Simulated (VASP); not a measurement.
# How long does HSE06 take for MgGe2?

The system is a crystal of composition MgGe2. A run at the HSE06 level (3 atoms, 3×3×4 k mesh) took 17 min in VASP, with 1 MPI rank on an Intel Xeon Platinum 8259CL (Cascade Lake).

Cell: 3 atoms, space group Cmmm, edges of 4.234, 4.234 and 4.096 Å, angles of 90°, 90° and 92.6°, 24.45 Å³ per atom. Single points with forces and stress, run with VASP 6.6.1. Settings: plane waves to 520 eV with PAW (Ge_d, Mg).
- PBE (5×5×6 mesh; no spin polarisation): 29 s with 1 MPI rank on an Intel Xeon Platinum 8259CL (Cascade Lake); no gap, pressure 15.0 GPa
- PBEsol+SOC (6×6×6 mesh; noncollinear spin; also populations and fields on a grid): 3.8 min with 1 MPI rank on an AMD EPYC (Zen 5); pressure 13.2 GPa
- HSE06 (3×3×4 mesh; no spin polarisation): 17 min with 1 MPI rank on an Intel Xeon Platinum 8259CL (Cascade Lake); no gap, pressure 15.2 GPa

No ratio to PBE is drawn for HSE06, since the runs differ in settings. The time of HSE06 includes a first step with PBE, which took 12 s.

The starting cell is the same as above. Relaxation of cell and atoms, run with VASP 6.6.1. Settings: plane waves to 600 eV with PAW (Ge_d, Mg); a 6×6×7 k mesh; no spin polarisation. SCAN took 38 min with 1 MPI rank on an Intel Xeon 6975P-C (Granite Rapids). Result: relaxed volume 22.96 Å³/atom, no gap.

Each step of the HSE06 run was launched with `mpirun -np 1 vasp_std > vasp.out`.

Times are wall-clock times, each measured once on a host shared with other jobs, which makes it rough. The 3×3×4 mesh is coarse, and a denser one would cost more. The results hold for the settings shown, and need not be converged.
